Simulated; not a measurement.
# What BLYP and CCSD(T) cost for CH5FNSi

CH5FNSi (SMILES C[Si](N)F) has 9 atoms, and is taken here as neutral and with spin multiplicity 2. A run at the CCSD(T)/def2-TZVPP level (205 basis functions) finished in 3.1 min, on 4 threads of an Arm Neoverse V2.

Neighbour distances include: Si–F 1.61 Å, Si–N 1.72 Å, Si–C 1.87 Å, N–H 1.01 Å. Single points, run with an electronic-structure code. Settings: unrestricted. Each run used 4 threads of an Arm Neoverse V2.

| Method | Basis | Energy (hartree) | Correlation energy (hartree) | Dipole (D) | Wall time | Notes |
| --- | --- | --- | --- | --- | --- | --- |
| BLYP-D4 | def2-TZVPP (205 functions) | −485.32088 | – | – | 2.2 s |  |
| revPBE-D4 | def2-TZVPP (205 functions) | −485.25111 | – | – | 2.0 s |  |
| B97M-V | def2-TZVPP (205 functions) | −485.23884 | – | – | 8.0 s |  |
| r²SCAN-D4 | def2-TZVPP (205 functions) | −485.24207 | – | 2.31 | 5.5 s | also forces |
| HSE06-D4 | def2-TZVPP (205 functions) | −485.01741 | – | – | 3.2 s |  |
| LC-ωPBE | def2-TZVPP (205 functions) | −485.15863 | – | – | 2.6 s |  |
| PBE0-D4 | def2-TZVPP (205 functions) | −485.03374 | – | – | 3.0 s |  |
| B2PLYP | def2-TZVPP (205 functions) | −485.10585 | – | – | 4.2 s | 8 frozen orbitals |
| MP2 | def2-QZVPP (391 functions) | −484.59142 | −0.80096 | – | 16 s | 8 frozen orbitals |
| RPA@PBE | def2-TZVPP (205 functions) | −484.92418 | −1.20306 | – | 5.5 s | 8 frozen orbitals |
| CCSD(T) | def2-TZVPP (205 functions) | −484.56795 | −0.79695 | – | 3.1 min | 8 frozen orbitals |

No ratio to BLYP-D4/def2-TZVPP is drawn for the higher levels, because of different settings or searches for a lower state.

The CCSD(T)/def2-TZVPP run was launched with `dft run in.yaml --threads 4 --pin off --events-out ev --progress --plain --max-ram 10444MiB`.

Times are wall-clock times, each measured once on a shared host, where other jobs can slow it. The program was a development build of December 2026, and later builds may differ in speed. Unless noted, its times include a search for a lower state from other starts. Results belong to these settings; their convergence is not shown here.
